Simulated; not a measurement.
# How long does CCSD(T) take for CH2BFS?

CH2BFS (SMILES FC1BS1) has 6 atoms, and is taken here as neutral and with spin multiplicity 1. A run at the CCSD(T)/def2-TZVPP level (163 basis functions) needed 26 s, on 2 threads of an Arm Neoverse V1. Every run below took under a minute.

Neighbour distances include: C–S 1.84 Å, B–S 1.74 Å, C–F 1.36 Å, B–C 1.53 Å. Single points, computed with an electronic-structure code. Hardware for each run: 2 threads of an Arm Neoverse V1.

| Method | Basis | Energy (hartree) | Correlation energy (hartree) | HOMO–LUMO gap (eV) | Dipole (D) | Wall time | Notes |
| --- | --- | --- | --- | --- | --- | --- | --- |
| BLYP-D4 | def2-TZVPP (163 functions) | −562.22531 | – | 4.28 | – | 1.7 s |  |
| revPBE-D4 | def2-TZVPP (163 functions) | −562.14546 | – | 4.27 | – | 1.6 s |  |
| B97M-V | def2-TZVPP (163 functions) | −562.12863 | – | 4.90 | – | 7.0 s |  |
| r²SCAN-D4 | def2-TZVPP (163 functions) | −562.14567 | – | 4.78 | 1.32 | 3.7 s | also forces |
| CAM-B3LYP-D4 | def2-TZVPP (163 functions) | −562.20073 | – | 9.03 | – | 2.4 s |  |
| HSE06-D4 | def2-TZVPP (163 functions) | −561.92396 | – | 5.75 | – | 2.3 s |  |
| PBE0-D4 | def2-TZVPP (163 functions) | −561.93944 | – | 6.53 | – | 1.9 s |  |
| B2PLYP | def2-TZVPP (163 functions) | −562.01086 | – | – | – | 3.6 s | 8 frozen orbitals |
| MP2 | def2-QZVPP (301 functions) | −561.48954 | −0.73605 | – | – | 9.5 s | 8 frozen orbitals |
| RPA@PBE | def2-TZVPP (163 functions) | −561.77854 | −1.09004 | – | – | 3.1 s | 8 frozen orbitals |
| CCSD(T) | def2-TZVPP (163 functions) | −561.47157 | −0.73614 | – | – | 26 s | 8 frozen orbitals |

On like hardware and at like settings, B2PLYP/def2-TZVPP took about 2.1 times as long as BLYP-D4/def2-TZVPP, RPA@PBE/def2-TZVPP about 1.8 times and CCSD(T)/def2-TZVPP about 15 times. No ratio to BLYP-D4/def2-TZVPP is drawn for r²SCAN-D4/def2-TZVPP or MP2/def2-QZVPP, since the runs differ in settings.

The CCSD(T)/def2-TZVPP run was launched with `dft run in.yaml --threads 2 --pin off --events-out ev --progress --plain --max-ram 4352MiB`.

Each time is the wall time of a single run on a host shared with other jobs, which makes it rough. The times of the program are those of a development build of December 2026. Unless noted, its times include a search for a lower state from other starts. Results belong to these settings; their convergence is not shown here.
